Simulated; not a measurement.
# CH2BLiSi: results and run times by method

CH2BLiSi has 6 atoms, and is taken here as neutral and with spin multiplicity 1. A run at the CCSD(T)/def2-TZVPP level (151 basis functions) needed 15 s, on 2 threads of an Arm Neoverse V1. Every run below took under a minute.

Neighbour distances: Si–C 1.73 Å, B–Si 1.90 Å, Li–B 2.14 Å, C–H 1.09 Å. Single points, computed with an electronic-structure code. Settings: def2-TZVPP (151 functions). Hardware for each run: 2 threads of an Arm Neoverse V1.

| Method | Energy (hartree) | Correlation energy (hartree) | HOMO–LUMO gap (eV) | Wall time | Notes |
| --- | --- | --- | --- | --- | --- |
| PBE-D4 | −360.76571 | – | – | 2.0 s |  |
| r²SCAN-D4 | −360.94761 | – | – | 3.6 s |  |
| B3LYP-D4 | −361.06316 | – | – | 1.9 s |  |
| PBE0-D4 | −360.79466 | – | 2.38 | 1.8 s |  |
| ωB97M-V | −360.95712 | – | – | 7.0 s |  |
| CCSD(T) | −360.40598 | −0.47229 | – | 15 s | 7 frozen orbitals |

At the same numerical settings on the same kind of machine, r²SCAN-D4 took about 1.8 times as long as PBE-D4, ωB97M-V about 3.5 times and CCSD(T) about 7.5 times.

The CCSD(T) run was launched with `dft run in.yaml --threads 2 --pin off --events-out ev --progress --plain --max-ram 4352MiB`.

Each time is the wall time of a single run on a host shared with other jobs, which makes it rough. The program was a development build of December 2026, and later builds may differ in speed. Unless noted, its times include a search for a lower state from other starts. Results belong to these settings; their convergence is not shown here.
